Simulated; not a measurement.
Timings for C8H22Al2O2: PBE and PBE0

C8H22Al2O2 has 34 atoms, and is taken here with a charge of −1 and with spin multiplicity 2. A run at the PBE0-D4/def2-SVP level (286 basis functions) finished in 38 s, on 4 threads of an Arm Neoverse V2. Every run below took under a minute.

Neighbour distances include: Al–Al 2.86 Å, Al–O 1.88 Å, Al–C 1.97 Å, C–C 1.54 Å. Single points, computed with an electronic-structure code. Settings: def2-SVP (286 functions); unrestricted; no search from other starts. Hardware for each run: 4 threads of an Arm Neoverse V2.

Method   Energy (hartree)  Wall time  Notes
PBE-D4   −952.18174        14 s       started from an earlier run
PBE0-D4  −952.29728        38 s

No cost ratio is given, since the runs differ in settings. The highest filled level lies above zero in at least one run, where the extra charge is then held only by the finite basis.

The PBE0-D4 run was launched with:
    dft run in.yaml --threads 4 --pin off --events-out ev --progress --plain --max-ram 6963MiB

Each time is the wall time of a single run on a shared host, where other jobs can slow it. The program was a development build of December 2026, and later builds may differ in speed. Results belong to these settings; their convergence is not shown here.
